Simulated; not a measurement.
# Timings for EuZn: PBE and r²SCAN

The system is a crystal of composition EuZn. A relaxation of cell and atoms at the r²SCAN level (2 atoms, 14×14×14 k mesh) took 3.0 min, on 1 thread of an Intel Xeon Platinum 8259CL (Cascade Lake).

Starting cell: 2 atoms, space group Pm-3m, edges of 3.741 Å, angles of 90°, 26.18 Å³ per atom. Relaxations of cell and atoms, computed with an electronic-structure code. Further output: populations. Settings: a 14×14×14 k mesh; spin-polarised.

| Method | Basis | Relaxed volume (Å³/atom) | Gap (eV) | Net moment (μB) | Wall time | Hardware |
| --- | --- | --- | --- | --- | --- | --- |
| PBE | PAW, 420 eV | 26.23 | none | 7.02 | 68 s | 1 thread, Arm Neoverse V2 |
| r²SCAN | PAW, 500 eV | 25.94 | none | 7.10 | 3.0 min | 1 thread, Intel Xeon Platinum 8259CL (Cascade Lake) |

No cost ratio is given, since the runs differ in hardware and settings.

The r²SCAN run was launched with `dft run input.yaml --threads 1 --pin off --max-ram 2560MiB --backend cpu --events-out ev --progress --plain --runs-dir out`.

Each time is the wall time of a single run on a host shared with other jobs, which makes it rough. The program was a development build of December 2026, and later builds may differ in speed. With spin, its times can include a search for a lower state. Some runs may not have reached the lowest state. The results hold for the settings shown, and need not be converged.
